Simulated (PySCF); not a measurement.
# C9H7BF2N2: results and run times by method

C9H7BF2N2 (SMILES F[B-]1(F)n2cccc2C=C2C=CC=[N+]21) has 21 atoms, and is taken here as neutral and with spin multiplicity 1. An NMR calculation at the PBE0/pcSseg-1 level (273 basis functions) took 66 s in PySCF, on 2 threads of an Intel Xeon Platinum 8488C (Sapphire Rapids). Every run below took under five minutes.

Neighbour distances include: B–F 1.38 Å, C–N 1.33 to 1.38 Å, B–N 1.57 Å, C–C 1.39 to 1.42 Å. NMR calculations, computed with PySCF 2.14.0 (with in-house routines). Settings: pcSseg-1 (273 functions); density fitting. Each one ran with 2 threads of an Intel Xeon Platinum 8488C (Sapphire Rapids).

| Method | Mean C shielding (ppm) | Mean H shielding (ppm) | HOMO–LUMO gap (eV) | Wall time | Notes |
| --- | --- | --- | --- | --- | --- |
| B97-2 | 49.5 | 24.27 | 3.19 | 57 s |  |
| PBE0 | 47.2 | 24.09 | 3.40 | 66 s | also field gradients and a triplet excitation |

No ratio is drawn from the two times, since the runs differ in settings.

Times are wall-clock times, each measured once on a host shared with other jobs, which makes it rough. Results belong to these settings; their convergence is not shown here.
